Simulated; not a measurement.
# The cost of calculations on In2H2Br2F2

In2H2Br2F2 has 8 atoms, and is taken here as neutral and with spin multiplicity 1. A run at the r²SCAN-D4/def2-SVP level (154 basis functions) finished in 2.0 s, on 2 threads of an Intel Xeon 6975P-C (Granite Rapids). Every run below took under ten seconds.

Neighbour distances: In–Br 3.14 to 3.19 Å, In–F 2.47 Å, Br–H 1.40 Å. No bond of normal length joins InHBrF and InHBrF, which come within 1.76 Å. Single points, run with an electronic-structure code. Each one ran with 2 threads of an Intel Xeon 6975P-C (Granite Rapids).

| Method | Basis | Energy (hartree) | HOMO–LUMO gap (eV) | Wall time | Notes |
| --- | --- | --- | --- | --- | --- |
| r²SCAN-D4 | def2-SVP (154 functions) | −5728.89083 | 4.63 | 2.0 s | no search from other starts; core potential |
| HF | STO-3G (102 functions) | −16652.19936 | – | 1.9 s |  |

No ratio is drawn from the two times, since the runs differ in settings.

The r²SCAN-D4/def2-SVP run was launched with `dft run input.yaml --threads 2 --pin off --max-ram 6090MiB --events-out events.jsonl --progress --plain --runs-dir runs`.

Each time is the wall time of a single run on a host shared with other jobs, which makes it rough. The program was a development build of December 2026, and later builds may differ in speed. Unless noted, its times include a search for a lower state from other starts. The results hold for the settings shown, and need not be converged.
